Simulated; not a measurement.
# Timings for Zn24AlC3H11O25: PBE, HSE06 and more

The system is a slab of composition Zn24AlC3H11O25. A run at the HSE06-D3(BJ) level (64 atoms, 1×1×1 k mesh) needed 16 s, on one NVIDIA H100 GPU and 4 threads of an AMD EPYC 7R13 (Zen 3). Every run below took under a minute.

Cell: 64 atoms, edges of 9.750, 10.414 and 19.253 Å, angles of 90°. Single points, run with an electronic-structure code. Settings: a 1×1×1 k mesh; no spin polarisation. Each one ran with one NVIDIA H100 GPU and 4 threads of an AMD EPYC 7R13 (Zen 3).

| Method | Basis | Gap (eV) | Largest force (eV/Å) | Wall time | Notes |
| --- | --- | --- | --- | --- | --- |
| PBE-D3(BJ) | PAW, 420 eV | 0.92 | 1.572 | 4.3 s | also forces |
| r²SCAN+rVV10 | PAW, 500 eV | 1.14 | 1.914 | 13 s | also forces |
| HSE06-D3(BJ) | PAW, 420 eV | 1.95 | – | 16 s |  |

No ratio to PBE-D3(BJ) is drawn for r²SCAN+rVV10 or HSE06-D3(BJ), since the runs differ in settings. The gap is 1.03 eV wider with HSE06-D3(BJ) than with PBE-D3(BJ). The forces show that the atoms are well away from equilibrium.

Times are wall-clock times, each measured once on a shared host, where other jobs can slow it. Other jobs may have used the GPU too. The program was a development build of December 2026, and later builds may differ in speed. Gaps lie between the cell's highest filled and lowest empty level on the k mesh. Results belong to these settings; their convergence is not shown here.
